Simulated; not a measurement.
# Timings for Eu2ZnGa: PBE and r²SCAN

The system is a crystal of composition Eu2ZnGa. A relaxation of cell and atoms at the r²SCAN level (4 atoms, 12×12×12 k mesh) finished in 7.1 min, on 1 thread of an Intel Xeon Platinum 8375C (Ice Lake). Every run below took under ten minutes.

Starting cell: 4 atoms, space group Fm-3m, edges of 5.291 Å, angles of 60°, 26.19 Å³ per atom. Relaxation of cell and atoms, computed with an electronic-structure code. Further output: populations. Settings: plane waves to 500 eV with PAW; a 12×12×12 k mesh; spin-polarised. r²SCAN took 7.1 min on 1 thread of an Intel Xeon Platinum 8375C (Ice Lake). Result: relaxed volume 25.95 Å³/atom, no gap.

The cell is the same as at the start above. Single point with forces, stress and populations, computed with an electronic-structure code. Settings: plane waves to 420 eV with PAW; a 4×4×4 k mesh; spin-polarised. PBE took 16 s on 1 thread of an Arm Neoverse V1. Result: no gap, pressure −0.2 GPa.

The r²SCAN run was launched with `dft run input.yaml --threads 1 --pin off --max-ram 2560MiB --backend cpu --events-out ev --progress --plain --runs-dir out`.

Each time is the wall time of a single run on a shared host, where other jobs can slow it. The times of the program are those of a development build of December 2026. With spin, its times can include a search for a lower state. Some runs may not have reached the lowest state. Results belong to these settings; their convergence is not shown here.
